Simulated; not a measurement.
CH2AlCuGe: results and run times by method

CH2AlCuGe (SMILES [CH]1=[Ge+][Cu-][AlH]1) has 6 atoms, and is taken here as neutral and with spin multiplicity 3, which need not be its ground state. A run at the r²SCAN-D4/def2-SVP level (105 basis functions) needed 6.9 s, on 2 threads of an Arm Neoverse V2. Every run below took under a minute.

Neighbour distances include: Cu–Ge 2.36 Å, Cu–Al 2.37 Å, Ge–C 1.87 Å, Al–C 1.98 Å. Single points, computed with an electronic-structure code. Settings: unrestricted. Each run used 2 threads of an Arm Neoverse V2.

Method     Basis                     Energy (hartree)  Wall time  Notes
r²SCAN-D4  def2-SVP (105 functions)  −3998.50709       6.9 s      no search from other starts
HF         STO-3G (52 functions)     −3949.78295       29 s

No cost ratio is given, since the runs differ in settings. ⟨S²⟩ of the unrestricted determinant reaches 3.53, against 2.00 for a pure spin state.

The r²SCAN-D4/def2-SVP run was launched with:
    dft run input.yaml --threads 2 --pin off --max-ram 4350MiB --events-out events.jsonl --progress --plain --runs-dir runs

Each time is the wall time of a single run on a shared host, where other jobs can slow it. The program was a development build of December 2026, and later builds may differ in speed. Unless noted, its times include a search for a lower state from other starts. Results belong to these settings; their convergence is not shown here.
